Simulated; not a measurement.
# Timings for CH4GeLi: HF and r²SCAN

CH4GeLi (SMILES [LiH-][Ge][CH3]) has 7 atoms, and is taken here with a charge of −1 and with spin multiplicity 1. A run at the r²SCAN-D4/def2-SVPD level (102 basis functions) needed 1.7 s, on 2 threads of an Arm Neoverse V2.

Neighbour distances: Ge–C 2.06 Å, Li–Ge 2.58 Å, C–H 1.10 to 1.11 Å, Li–H 1.57 Å. Single points, computed with an electronic-structure code. Each one ran with 2 threads of an Arm Neoverse V2.

| Method | Basis | Energy (hartree) | Wall time | Notes |
| --- | --- | --- | --- | --- |
| r²SCAN-D4 | def2-SVPD (102 functions) | −2124.64688 | 1.7 s | no search from other starts |
| HF | STO-3G (32 functions) | −2098.65230 | 0.12 s |  |

No cost ratio is given, since the runs differ in settings.

The r²SCAN-D4/def2-SVPD run was launched with `dft run input.yaml --threads 2 --pin off --max-ram 4350MiB --events-out events.jsonl --progress --plain --runs-dir runs`.

Times are wall-clock times, each measured once on a shared host, where other jobs can slow it. The times of the program are those of a development build of December 2026. Unless noted, its times include a search for a lower state from other starts. Results belong to these settings; their convergence is not shown here.
